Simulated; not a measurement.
# What HF and r²SCAN cost for C2H4F3InO

C2H4F3InO (SMILES CO[CH](F)[In]([F])[F]) has 11 atoms, and is taken here as neutral and with spin multiplicity 1. A run at the r²SCAN-D4/def2-SVP level (130 basis functions) took 3.9 s, on 2 threads of an Arm Neoverse V1. Every run below took under ten seconds.

Neighbour distances include: In–F 2.04 to 2.07 Å, In–C 2.40 Å, C–F 1.33 Å, C–O 1.32 to 1.41 Å. Single points, computed with an electronic-structure code. Hardware for each run: 2 threads of an Arm Neoverse V1.

| Method | Basis | Energy (hartree) | HOMO–LUMO gap (eV) | Wall time | Notes |
| --- | --- | --- | --- | --- | --- |
| r²SCAN-D4 | def2-SVP (130 functions) | −643.01836 | 3.12 | 3.9 s | no search from other starts; core potential |
| HF | STO-3G (61 functions) | −6127.89748 | – | 0.86 s |  |

No ratio is drawn from the two times, since the runs differ in settings.

The r²SCAN-D4/def2-SVP run was launched with `dft run input.yaml --threads 2 --pin off --max-ram 6090MiB --events-out events.jsonl --progress --plain --runs-dir runs`.

Times are wall-clock times, each measured once on a shared host, where other jobs can slow it. The times of the program are those of a development build of December 2026. Unless noted, its times include a search for a lower state from other starts. The results hold for the settings shown, and need not be converged.
